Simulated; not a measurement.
# C4H9GeN: results and run times by method

C4H9GeN (SMILES C=[C]1C[NH][GeH]1[CH3]) has 15 atoms, and is taken here as neutral and with spin multiplicity 1. A run at the r²SCAN-D4/def2-SVP level (147 basis functions) took 2.2 s, on 4 threads of an Arm Neoverse V1. Every run below took under ten seconds.

Neighbour distances include: Ge–N 1.84 Å, Ge–C 1.98 Å, C–N 1.47 Å, C–C 1.32 to 1.51 Å. Single points, run with an electronic-structure code. Each one ran with 4 threads of an Arm Neoverse V1.

| Method | Basis | Energy (hartree) | Wall time | Notes |
| --- | --- | --- | --- | --- |
| r²SCAN-D4 | def2-SVP (147 functions) | −2288.99754 | 2.2 s | no search from other starts |
| HF | STO-3G (52 functions) | −2260.33184 | 0.22 s |  |

No cost ratio is given, since the runs differ in settings.

The r²SCAN-D4/def2-SVP run was launched with `dft run input.yaml --threads 4 --pin off --max-ram 7830MiB --events-out events.jsonl --progress --plain --runs-dir runs`.

Times are wall-clock times, each measured once on a host shared with other jobs, which makes it rough. The program was a development build of December 2026, and later builds may differ in speed. Unless noted, its times include a search for a lower state from other starts. The results hold for the settings shown, and need not be converged.
